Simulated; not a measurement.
# The cost of calculations on MgGe3N

The system is a crystal of composition MgGe3N. A run at the r²SCAN level (10 atoms, 8×8×6 k mesh) took 4.8 min, on 1 thread of an Intel Xeon at 2.5 GHz (Skylake/Cascade Lake).

Starting cell: 10 atoms, space group C2/m, edges of 5.696, 5.696 and 6.949 Å, angles of 105.3°, 105.3° and 56.8°, 18.00 Å³ per atom. Relaxation of cell and atoms, computed with an electronic-structure code. Settings: plane waves to 420 eV with PAW; an 8×8×6 k mesh; no spin polarisation. PBE took 15 min on 1 thread of an Intel Xeon at 2.5 GHz (Skylake/Cascade Lake). Result: relaxed volume 17.93 Å³/atom, no gap.

Another cell: 10 atoms, space group C2/m, edges of 5.660, 5.660 and 6.836 Å, angles of 104°, 104° and 58.4°, 17.93 Å³ per atom. Single point with forces and stress, computed with an electronic-structure code. Settings: plane waves to 500 eV with PAW; an 8×8×6 k mesh; no spin polarisation. r²SCAN took 4.8 min on 1 thread of an Intel Xeon at 2.5 GHz (Skylake/Cascade Lake). Result: no gap, pressure −2.7 GPa, largest force 0.295 eV/Å.

The r²SCAN run was launched with `dft run input.yaml --threads 1 --pin off --max-ram 2560MiB --backend cpu --events-out ev --progress --plain --runs-dir out`.

Each time is the wall time of a single run on a host shared with other jobs, which makes it rough. The times of the program are those of a development build of December 2026. The results hold for the settings shown, and need not be converged.
